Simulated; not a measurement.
# The cost of calculations on CH7ClSi2

CH7ClSi2 has 11 atoms, and is taken here as neutral and with spin multiplicity 1. A run at the r²SCAN-D4/def2-SVP level (103 basis functions) needed 1.7 s, on 2 threads of an Arm Neoverse V1. Every run below took under ten seconds.

Neighbour distances: Si–Cl 2.09 Å, Si–C 1.91 Å, Si–H 1.46 to 1.47 Å, C–H 1.09 Å. No bond of normal length joins CH5ClSi2, H and H, which come within 0.78 Å. Single points, computed with an electronic-structure code. Each run used 2 threads of an Arm Neoverse V1.
- r²SCAN-D4 (def2-SVP, 103 functions; no search from other starts): 1.7 s; energy −1081.00611 hartree
- HF (STO-3G, 39 functions): 0.16 s; energy −1067.25268 hartree

No cost ratio is given, since the runs differ in settings.

The r²SCAN-D4/def2-SVP run was launched with `dft run input.yaml --threads 2 --pin off --max-ram 4350MiB --events-out events.jsonl --progress --plain --runs-dir runs`.

Times are wall-clock times, each measured once on a shared host, where other jobs can slow it. The times of the program are those of a development build of December 2026. Unless noted, its times include a search for a lower state from other starts. Results belong to these settings; their convergence is not shown here.
